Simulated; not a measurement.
CH6FSi2 at 2 levels of theory: results, times and hardware

CH6FSi2 has 10 atoms, and is taken here with a charge of +1 and with spin multiplicity 1. A run at the r²SCAN-D4/def2-SVP level (94 basis functions) took 1.6 s, on 2 threads of an Arm Neoverse V2. Every run below took under ten seconds.

Neighbour distances: Si–F 1.70 Å, Si–C 1.88 Å, Si–H 1.45 Å, C–H 1.09 Å. No bond of normal length joins CH3Si and SiH3F, which come within 2.30 Å. Single points, computed with an electronic-structure code. Each one ran with 2 threads of an Arm Neoverse V2.

Method     Basis                    Energy (hartree)  Wall time  Notes
r²SCAN-D4  def2-SVP (94 functions)  −719.84111        1.6 s      no search from other starts
HF         STO-3G (34 functions)    −709.96633        0.12 s

No cost ratio is given, since the runs differ in settings.

The r²SCAN-D4/def2-SVP run was launched with:
    dft run input.yaml --threads 2 --pin off --max-ram 4350MiB --events-out events.jsonl --progress --plain --runs-dir runs

Times are wall-clock times, each measured once on a host shared with other jobs, which makes it rough. The program was a development build of December 2026, and later builds may differ in speed. Unless noted, its times include a search for a lower state from other starts. Results belong to these settings; their convergence is not shown here.
